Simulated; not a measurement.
# C5H6OSSe at 3 levels of theory: results, times and hardware

C5H6OSSe (SMILES COc1cc[se]c1S) has 14 atoms, and is taken here as neutral and with spin multiplicity 1. A run at the CCSD(T)/def2-SVP level (164 basis functions) needed 41 s, on 2 threads of an Intel Xeon 6975P-C (Granite Rapids). Every run below took under a minute.

Neighbour distances include: C–Se 1.86 to 1.89 Å, C–S 1.75 Å, C–O 1.36 to 1.42 Å, C–C 1.38 to 1.44 Å. Single points, computed with an electronic-structure code. Each run used 2 threads of an Intel Xeon 6975P-C (Granite Rapids).

| Method | Basis | Energy (hartree) | Correlation energy (hartree) | Wall time | Notes |
| --- | --- | --- | --- | --- | --- |
| MP2 | def2-TZVPP (360 functions) | −3066.62075 | −1.49544 | 19 s | 20 frozen orbitals |
| CCSD(T) | def2-SVP (164 functions) | −3065.69712 | −1.31293 | 41 s | 20 frozen orbitals |

No ratio is drawn from the two times, since the runs differ in settings.

Another geometry was used too. Neighbour distances include: C–Se 1.86 to 1.87 Å, C–S 1.76 Å, C–O 1.37 to 1.41 Å, C–C 1.36 to 1.42 Å. Single point, computed with an electronic-structure code. Settings: def2-SVP (164 functions); no search from other starts. r²SCAN-D4 took 2.5 s on 2 threads of an Intel Xeon 6975P-C (Granite Rapids). Result: energy −3068.27581 hartree, HOMO–LUMO gap 3.54 eV.

The CCSD(T)/def2-SVP run was launched with `dft run input.yaml --threads 2 --pin off --max-ram 5220MiB --events-out events.jsonl --progress --plain --runs-dir runs`.

Each time is the wall time of a single run on a shared host, where other jobs can slow it. The times of the program are those of a development build of December 2026. Unless noted, its times include a search for a lower state from other starts. Results belong to these settings; their convergence is not shown here.
